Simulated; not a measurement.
# How long does r²SCAN take for C4H10B2O?

C4H10B2O (SMILES BC12[BH2-][O+]1CCC2) has 17 atoms, and is taken here as neutral and with spin multiplicity 1. A run at the r²SCAN-D4/def2-SVP level (148 basis functions) took 7.8 s, on 2 threads of an Intel Xeon at 2.5 GHz (Skylake/Cascade Lake). Every run below took under ten seconds.

Neighbour distances include: C–O 1.42 to 1.48 Å, B–O 1.52 Å, C–C 1.52 to 1.53 Å, B–C 1.51 to 1.61 Å. Single points, run with an electronic-structure code. Hardware for each run: 2 threads of an Intel Xeon at 2.5 GHz (Skylake/Cascade Lake).

| Method | Basis | Energy (hartree) | HOMO–LUMO gap (eV) | Wall time | Notes |
| --- | --- | --- | --- | --- | --- |
| r²SCAN-D4 | def2-SVP (148 functions) | −282.92719 | 4.90 | 7.8 s | no search from other starts |
| HF | STO-3G (45 functions) | −278.05801 | – | 1.2 s |  |

No cost ratio is given, since the runs differ in settings.

The r²SCAN-D4/def2-SVP run was launched with `dft run input.yaml --threads 2 --pin off --max-ram 5220MiB --events-out events.jsonl --progress --plain --runs-dir runs`.

Each time is the wall time of a single run on a shared host, where other jobs can slow it. The times of the program are those of a development build of December 2026. Unless noted, its times include a search for a lower state from other starts. Results belong to these settings; their convergence is not shown here.
